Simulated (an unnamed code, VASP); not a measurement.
# BeLa14O24: results and run times by method

The system is a supercell of composition BeLa14O24 with a charge of −4 per cell. A run at the HSE06 level (39 atoms, 1×1×1 shifted k mesh) finished in 3.2 min in the unnamed code, on 8 threads of an Intel Xeon at 2.5 GHz (Skylake/Cascade Lake).

Cell: 39 atoms, edges of 7.881, 7.881 and 12.376 Å, angles of 90°, 90° and 120°, 17.07 Å³ per atom. Single points with forces, run with the unnamed code. Settings: no spin polarisation. Hardware for each run: 8 threads of an Intel Xeon at 2.5 GHz (Skylake/Cascade Lake).

| Method | Basis | k mesh | Gap (eV) | Largest force (eV/Å) | Wall time |
| --- | --- | --- | --- | --- | --- |
| LDA | PAW (an earlier set), 420 eV | 1×1×1 shifted | 3.69 | 0.348 | 16 s |
| PBE | PAW (an earlier set), 420 eV | 2×2×2 shifted | 3.73 | 0.158 | 34 s |
| r²SCAN | PAW (an earlier set), 500 eV | 1×1×1 shifted | 4.20 | 0.141 | 23 s |
| HSE06 | PAW (an earlier set), 420 eV | 1×1×1 shifted | 5.29 | 0.209 | 3.2 min |

At the same numerical settings on the same kind of machine, HSE06 took about 12 times as long as LDA. No ratio to LDA is drawn for r²SCAN, since the runs differ in settings. From LDA to HSE06 the gap goes from 3.69 to 5.29 eV.

Cell: 39 atoms, edges of 7.881, 7.881 and 12.376 Å, angles of 90°, 90° and 120°, 17.07 Å³ per atom. Its atoms' positions may differ from those above. Single points with forces and stress, computed with VASP 6.6.1. Settings: a 1×1×1 k mesh; no spin polarisation.

| Method | Basis | Largest force (eV/Å) | Notes |
| --- | --- | --- | --- |
| PBE | PAW (Be, La, O), 520 eV | 0.042 |  |
| r²SCANh | PAW (Be, La, O), 580 eV | 0.170 | PRECFOCK = Fast |

The HSE06 run was launched with `dft run input.yaml --threads 8 --pin off --max-ram 19783MiB --backend cpu --events-out ev --progress --plain --runs-dir out`.

Each time is the wall time of a single run on a shared host, where other jobs can slow it. The unnamed code was a development build of December 2026, and later builds may differ in speed. Gaps lie between the cell's highest filled and lowest empty level on the k mesh. The 1×1×1 mesh is coarse, and a denser one would cost more. Results belong to these settings; their convergence is not shown here.
